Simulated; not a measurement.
# How long does CCSD(T) take for CH5BOSi?

CH5BOSi has 9 atoms, and is taken here as neutral and with spin multiplicity 1. A run at the CCSD(T)/def2-TZVPP level (205 basis functions) took 39 s, on 2 threads of an Intel Xeon Platinum 8488C (Sapphire Rapids). Every run below took under a minute.

Neighbour distances include: Si–O 2.07 Å, B–Si 1.96 Å, B–C 1.40 Å, Si–H 1.51 Å. Single points, run with an electronic-structure code. Settings: def2-TZVPP (205 functions). Each run used 2 threads of an Intel Xeon Platinum 8488C (Sapphire Rapids).
- PBE-D4: 1.6 s; energy −430.32755 hartree
- r²SCAN-D4: 2.5 s; energy −430.53878 hartree
- B3LYP-D4: 1.9 s; energy −430.68869 hartree
- PBE0-D4: 2.0 s; energy −430.36021 hartree, HOMO–LUMO gap 4.71 eV
- ωB97M-V: 5.5 s; energy −430.56551 hartree
- CCSD(T) (8 frozen orbitals): 39 s; energy −429.91105 hartree, correlation energy −0.69372 hartree

On like hardware and at like settings, r²SCAN-D4 took about 1.6 times as long as PBE-D4, ωB97M-V about 3.6 times and CCSD(T) about 25 times.

The CCSD(T) run was launched with `dft run in.yaml --threads 2 --pin off --events-out ev --progress --plain --max-ram 4352MiB`.

Each time is the wall time of a single run on a host shared with other jobs, which makes it rough. The times of the program are those of a development build of December 2026. Unless noted, its times include a search for a lower state from other starts. Results belong to these settings; their convergence is not shown here.
